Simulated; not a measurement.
# How long does CCSDT(Q) take for CHBGe?

CHBGe has 4 atoms, and is taken here as neutral and with spin multiplicity 1. A run at the CCSDT(Q)/cc-pVTZ level (117 basis functions) needed 18 s, on one NVIDIA H100 GPU and 2 threads of an AMD EPYC 7R13 (Zen 3).

Neighbour distances: Ge–C 1.70 Å, B–C 1.48 Å, Ge–H 1.53 Å. Single points, run with an electronic-structure code.

| Method | Basis | Energy (hartree) | Correlation energy (hartree) | Dipole (D) | Wall time | Hardware | Notes |
| --- | --- | --- | --- | --- | --- | --- | --- |
| PBE | cc-pVTZ (117 functions) | −2139.98210 | – | – | 14 s | 1 thread, AMD EPYC 7R13 (Zen 3) | unrestricted |
| r²SCAN | cc-pVTZ (117 functions) | −2140.32959 | – | 4.91 | 42 s | 1 thread, AMD EPYC 7R13 (Zen 3) | unrestricted; also forces |
| HF | cc-pVTZ (117 functions) | −2138.31318 | – | – | 30 s | 1 thread, AMD EPYC 7R13 (Zen 3) | unrestricted |
| B3LYP | cc-pVTZ (117 functions) | −2140.42941 | – | – | 10 s | 1 thread, AMD EPYC 7R13 (Zen 3) | unrestricted |
| PBE0 | cc-pVTZ (117 functions) | −2140.02595 | – | 5.69 | 12 s | 1 thread, AMD EPYC 7R13 (Zen 3) | unrestricted; also forces |
| r²SCANh | cc-pVTZ (117 functions) | −2140.31417 | – | – | 42 s | 1 thread, AMD EPYC 7R13 (Zen 3) | unrestricted |
| B2PLYP | cc-pVTZ (117 functions) | −2139.91167 | – | – | 27 s | 1 thread, AMD EPYC 7R13 (Zen 3) | 16 frozen orbitals; unrestricted |
| MP2 | cc-pVDZ (60 functions) | −2138.49170 | −0.26295 | – | 6.0 s | 1 thread, Arm Neoverse V1 | 11 frozen orbitals; unrestricted; no search from other starts; also forces |
| RPA@PBE | cc-pVTZ (117 functions) | −2138.85999 | −0.61246 | – | 20 s | 1 thread, AMD EPYC 7R13 (Zen 3) | 16 frozen orbitals; unrestricted |
| MRCISD+Q(8,8) | cc-pVDZ (60 functions) | −2138.55408 | – | – | 31 s | 1 thread, Arm Neoverse V1 | frozen core |
| CCSD(T) | cc-pVTZ (117 functions) | −2138.69723 | −0.39473 | – | 22 s | 1 thread, AMD EPYC 7R13 (Zen 3) | 16 frozen orbitals; also forces |
| CCSDT(Q) | cc-pVTZ (117 functions) | −2138.70172 | −0.39921 | – | 18 s | 1 × NVIDIA H100 + 2 threads, AMD EPYC 7R13 (Zen 3) | 16 frozen orbitals |

No ratio to PBE/cc-pVTZ is drawn for the higher levels, because of different hardware or settings or searches for a lower state. ⟨S²⟩ of the unrestricted determinant reaches 1.05, against 0.00 for a pure spin state. CCSDT(Q)/cc-pVTZ lies 4.49 millihartree below CCSD(T)/cc-pVTZ. The T1 diagnostic reaches 0.062, so coupled cluster is less dependable here than usual.

The CCSDT(Q)/cc-pVTZ run was launched with `dft run in.yaml --threads 2 --pin off --events-out ev --progress --plain --max-ram 24576MiB --backend cuda --devices 0, --max-vram 18GiB`.

Times are wall-clock times, each measured once on a shared host, where other jobs can slow it. Other jobs may have used the GPU too. The times of the program are those of a development build of December 2026. Unless noted, its times include a search for a lower state from other starts. The results hold for the settings shown, and need not be converged.
